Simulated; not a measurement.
CH3NSi at 6 levels of theory: results, times and hardware

CH3NSi (SMILES C1N=[SiH]1) has 6 atoms, and is taken here as neutral and with spin multiplicity 1. A run at the CCSD(T)/def2-TZVPP level (146 basis functions) took 5.5 s, on 2 threads of an Intel Xeon 6975P-C (Granite Rapids). Every run below took under ten seconds.

Neighbour distances include: Si–N 1.62 Å, Si–C 1.81 Å, C–N 1.54 Å, Si–H 1.48 Å. Single points, computed with an electronic-structure code. Settings: def2-TZVPP (146 functions). Each run used 2 threads of an Intel Xeon 6975P-C (Granite Rapids).

Method     Energy (hartree)  Correlation energy (hartree)  HOMO–LUMO gap (eV)  Wall time  Notes
PBE-D4     −383.81115        –                             –                   0.60 s
r²SCAN-D4  −383.98613        –                             –                   1.1 s
B3LYP-D4   −384.09364        –                             –                   0.80 s
PBE0-D4    −383.83241        –                             4.79                0.75 s
ωB97M-V    −384.00573        –                             –                   2.4 s
CCSD(T)    −383.42709        −0.54207                      –                   5.5 s      7 frozen orbitals

On like hardware and at like settings, ωB97M-V took about 2.1 times as long as r²SCAN-D4, and CCSD(T) about 5.0 times. No ratio to r²SCAN-D4 is drawn for B3LYP-D4 or PBE0-D4, because of a very short run.

The CCSD(T) run was launched with:
    dft run in.yaml --threads 2 --pin off --events-out ev --progress --plain --max-ram 4352MiB

Each time is the wall time of a single run on a host shared with other jobs, which makes it rough. The times of the program are those of a development build of December 2026. Unless noted, its times include a search for a lower state from other starts. Results belong to these settings; their convergence is not shown here.
